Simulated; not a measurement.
CuSi2PNH9 at 8 levels of theory: results, times and hardware

CuSi2PNH9 has 14 atoms, and is taken here as neutral and with spin multiplicity 3, which need not be its ground state. A run at the CCSD(T)/def2-SVP level (144 basis functions) took 84 s, on 4 threads of an AMD EPYC 7B13 (Zen 3), building on an earlier run. Every run below took under five minutes.

Neighbour distances include: Cu–P 2.44 Å, Cu–N 1.91 Å, Si–N 1.74 Å, P–H 1.42 to 1.45 Å. Single points, run with an electronic-structure code. Settings: unrestricted; no search from other starts. Each one ran with 4 threads of an AMD EPYC 7B13 (Zen 3).

Method      Basis                      Energy (hartree)  Correlation energy (hartree)  Wall time  Notes
PBE-D4      def2-TZVP (241 functions)  −2620.26587       –                             5.5 s      started from an earlier run
r²SCAN-D4   def2-TZVP (241 functions)  −2620.92084       –                             11 s       started from an earlier run
HF          6-31G (93 functions)       −2616.71782       –                             2.0 s
PBE0-D4     def2-TZVP (241 functions)  −2620.34915       –                             13 s       started from an earlier run
r²SCANh-D4  def2-TZVP (241 functions)  −2620.88726       –                             18 s       started from an earlier run
ωB97M-V     def2-TZVP (241 functions)  −2620.81869       –                             34 s       started from an earlier run
MP2         def2-TZVP (241 functions)  −2618.23049       −0.94406                      11 s       25 frozen orbitals; started from an earlier run
CCSD(T)     def2-SVP (144 functions)   −2617.49266       −0.83375                      84 s       25 frozen orbitals; started from an earlier run

No ratio to PBE-D4/def2-TZVP is drawn for the higher levels, because of different settings or a start from an earlier run.

The CCSD(T)/def2-SVP run was launched with:
    dft run in.yaml --threads 4 --pin off --events-out ev --progress --plain --max-ram 4787MiB

Each time is the wall time of a single run on a host shared with other jobs, which makes it rough. The times of the program are those of a development build of December 2026. Results belong to these settings; their convergence is not shown here.
